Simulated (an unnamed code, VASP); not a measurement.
# Ni4Ga3Al4As3: results and run times by method

The system is an interface cell of composition Ni4Ga3Al4As3. A relaxation of the atoms and part of the cell at the r²SCAN level (14 atoms, 9×9×2 k mesh) finished in 9.4 min in the unnamed code, on 8 threads of an Intel Xeon at 2.7 GHz.

Cell: 14 atoms, edges of 4.001, 4.001 and 17.394 Å, angles of 90°, 90° and 120°. Single point with forces and stress, computed with VASP 6.6.1. Settings: plane waves to 520 eV with PAW (Al, As, Ga_d, Ni); a 9×9×2 k mesh; no spin polarisation; PBEsol. Result: no gap, largest force 0.026 eV/Å.

Another structure of this composition, at the start: 14 atoms, edges of 4.007, 4.007 and 17.374 Å, angles of 90°, 90° and 120°. Relaxation of the atoms and part of the cell, computed with the unnamed code. Further output: populations. Settings: plane waves to 500 eV with PAW; a 9×9×2 k mesh; no spin polarisation. r²SCAN took 9.4 min on 8 threads of an Intel Xeon at 2.7 GHz. Result: no gap.

The r²SCAN run was launched with `dft run input.yaml --threads 8 --pin off --max-ram 20480MiB --backend cpu --events-out ev --progress --plain --runs-dir out`.

Each time is the wall time of a single run on a shared host, where other jobs can slow it. The unnamed code was a development build of December 2026, and later builds may differ in speed. The results hold for the settings shown, and need not be converged.
